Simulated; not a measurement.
# How long does r²SCAN take for C5H8FO?

C5H8FO (SMILES CC(C)C(F)C#[O+]) has 15 atoms, and is taken here with a charge of +1 and with spin multiplicity 1. A run at the r²SCAN-D4/def2-SVP level (138 basis functions) took 1.8 s, on 4 threads of an Arm Neoverse V1.

Neighbour distances: C–F 1.36 Å, C–O 1.12 Å, C–C 1.41 to 1.60 Å, C–H 1.09 to 1.11 Å. Single points, computed with an electronic-structure code. Each one ran with 4 threads of an Arm Neoverse V1.

| Method | Basis | Energy (hartree) | Wall time | Notes |
| --- | --- | --- | --- | --- |
| r²SCAN-D4 | def2-SVP (138 functions) | −369.60437 | 1.8 s | no search from other starts |
| HF | STO-3G (43 functions) | −363.31379 | 0.18 s |  |

No ratio is drawn from the two times, since the runs differ in settings.

The r²SCAN-D4/def2-SVP run was launched with `dft run input.yaml --threads 4 --pin off --max-ram 7830MiB --events-out events.jsonl --progress --plain --runs-dir runs`.

Each time is the wall time of a single run on a host shared with other jobs, which makes it rough. The times of the program are those of a development build of December 2026. Unless noted, its times include a search for a lower state from other starts. Results belong to these settings; their convergence is not shown here.
